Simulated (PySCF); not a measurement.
# How long does HSE06 take for C5H9O3?

C5H9O3 (SMILES CCC1COC([O-])O1) has 17 atoms, and is taken here with a charge of −1 and with spin multiplicity 1. A run at the HSE06/ma-def2-SVP level (189 basis functions) needed 20 s in PySCF, on 1 thread of an Intel Xeon 6975P-C (Granite Rapids).

Neighbour distances: C–O 1.24 to 1.56 Å, C–C 1.52 to 1.54 Å, C–H 1.10 to 1.13 Å. Single points, run with PySCF 2.14.0 (with in-house routines). Settings: ma-def2-SVP (189 functions); density fitting. Each run used 1 thread of an Intel Xeon 6975P-C (Granite Rapids).

| Method | Energy (hartree) | HOMO–LUMO gap (eV) | Wall time |
| --- | --- | --- | --- |
| HSE06 | −420.91018 | 3.53 | 20 s |
| ωB97X-D3(BJ) | −421.49070 | 7.90 | 8.6 s |

Times are wall-clock times, each measured once on a host shared with other jobs, which makes it rough. Results belong to these settings; their convergence is not shown here.
